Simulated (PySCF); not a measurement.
What mPW1PW91 and PBE0 cost for C6H12BN

C6H12BN (SMILES CC#[N+][BH2-]C1CCC1) has 20 atoms, and is taken here as neutral and with spin multiplicity 1. An NMR calculation at the PBE0/pcSseg-1 level (196 basis functions) needed 86 s in PySCF, on 1 thread of an Intel Xeon at 2.5 GHz. Every run below took under five minutes.

Neighbour distances include: C–N 1.15 Å, C–C 1.45 to 1.55 Å, B–N 1.54 Å, B–C 1.62 Å. NMR calculations, run with PySCF 2.14.0 (with in-house routines). Settings: pcSseg-1 (196 functions); density fitting. Hardware for each run: 1 thread of an Intel Xeon at 2.5 GHz.

Method    Mean C shielding (ppm)  Mean H shielding (ppm)  HOMO–LUMO gap (eV)  Wall time  Notes
PBE0      144.8                   29.30                   7.14                86 s       continuum solvent, dimethylsulfoxide
mPW1PW91  144.7                   29.38                   6.36                85 s

No cost ratio is given, since the runs differ in settings.

Times are wall-clock times, each measured once on a host shared with other jobs, which makes it rough. The results hold for the settings shown, and need not be converged.
